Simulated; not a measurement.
# How long does r²SCAN take for KBrF6?

The system is a crystal of composition KBrF6. A relaxation of cell and atoms at the r²SCAN level (8 atoms, 6×6×6 k mesh) took 1.7 min, on 4 threads of an Arm Neoverse V2. Every run below took under five minutes.

Starting cell: 8 atoms, space group R-3, edges of 5.183 Å, angles of 98.3°, 16.79 Å³ per atom. Relaxations of cell and atoms, run with an electronic-structure code. Settings: a 6×6×6 k mesh; no spin polarisation. Each run used 4 threads of an Arm Neoverse V2.

| Method | Basis | Relaxed volume (Å³/atom) | Gap (eV) | Wall time |
| --- | --- | --- | --- | --- |
| PBE-D3(BJ) | PAW, 420 eV | 15.65 | 3.90 | 54 s |
| PBEsol | PAW, 420 eV | 15.49 | 3.94 | 59 s |
| r²SCAN | PAW, 500 eV | 14.71 | 4.20 | 1.7 min |

No ratio to PBE-D3(BJ) is drawn for r²SCAN, since the runs differ in settings.

The r²SCAN run was launched with `dft run input.yaml --threads 4 --pin off --max-ram 10240MiB --backend cpu --events-out ev --progress --plain --runs-dir out`.

Times are wall-clock times, each measured once on a host shared with other jobs, which makes it rough. The program was a development build of December 2026, and later builds may differ in speed. Gaps are read on the k mesh, which can miss the band edges. The results hold for the settings shown, and need not be converged.
